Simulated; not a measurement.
# The cost of calculations on Cd16Si16P32O

The system is a supercell of composition Cd16Si16P32O with a charge of +1 per cell. A run at the HSE06 level (65 atoms, 1×1×1 shifted k mesh) needed 48 s, on one NVIDIA GB200 GPU and 8 threads of an Arm Neoverse V2. Every run below took under a minute.

Cell: 65 atoms, edges of 11.289, 11.289 and 10.501 Å, angles of 90°, 20.59 Å³ per atom. Single point with forces, populations and analysis of states, computed with an electronic-structure code. Settings: plane waves to 420 eV with PAW; a 1×1×1 shifted k mesh; spin-polarised; symmetry off. HSE06 took 48 s on one NVIDIA GB200 GPU and 8 threads of an Arm Neoverse V2. Result: gap 0.36 eV, largest force 0.481 eV/Å, net moment 1.00 μB.

At one k point in this cell, the results of HSE06 may be off.

Starting cell: 65 atoms, edges of 11.289, 11.289 and 10.501 Å, angles of 90°, 20.59 Å³ per atom. Its atoms' positions may differ from those above. Relaxation of the atoms, computed with an electronic-structure code. Further output: populations. Settings: plane waves to 420 eV with PAW; a 1×1×1 shifted k mesh; spin-polarised; symmetry off. PBEsol took 13 s on one NVIDIA GB200 GPU and 8 threads of an Arm Neoverse V2. Result: gap 0.08 eV, net moment 0.96 μB.

The HSE06 run was launched with `dft run in.yaml --threads 8 --pin off --max-ram 118750MiB --runs-dir r --events-out ev --progress --plain --backend cuda --devices 0, --max-vram 170GiB`.

Times are wall-clock times, each measured once on a shared host, where other jobs can slow it. Other jobs may have used the GPU too. The times of the program are those of a development build of December 2026. With spin, its times can include a search for a lower state. Gaps lie between the cell's highest filled and lowest empty level on the k mesh. Some runs may not have reached the lowest state. Results belong to these settings; their convergence is not shown here.
